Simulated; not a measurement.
# The cost of calculations on Si3F

Si3F (SMILES F[Si]1=[Si]=[Si+]1) has 4 atoms, and is taken here with a charge of +1 and with spin multiplicity 3, which need not be its ground state. A run at the CCSD(T)/def2-TZVPP level (157 basis functions) needed 2.6 min, on 1 thread of an AMD EPYC (Zen 3). Every run below took under five minutes.

Neighbour distances: Si–Si 2.24 to 2.31 Å, Si–F 1.58 Å. Single points, run with an electronic-structure code. Settings: unrestricted. Hardware for each run: 1 thread of an AMD EPYC (Zen 3).

| Method | Basis | Energy (hartree) | Correlation energy (hartree) | Wall time | Notes |
| --- | --- | --- | --- | --- | --- |
| PBE0 | def2-TZVPD (169 functions) | −967.59863 | – | 39 s | also forces |
| CCSD(T) | def2-TZVPP (157 functions) | −966.56063 | −0.57155 | 2.6 min | 16 frozen orbitals |

No ratio is drawn from the two times, since the runs differ in settings.

The CCSD(T)/def2-TZVPP run was launched with `dft run input.yaml --threads 1 --pin off --max-ram 2610MiB --events-out events.jsonl --progress --plain --runs-dir runs`.

Each time is the wall time of a single run on a shared host, where other jobs can slow it. The program was a development build of December 2026, and later builds may differ in speed. Unless noted, its times include a search for a lower state from other starts. Results belong to these settings; their convergence is not shown here.
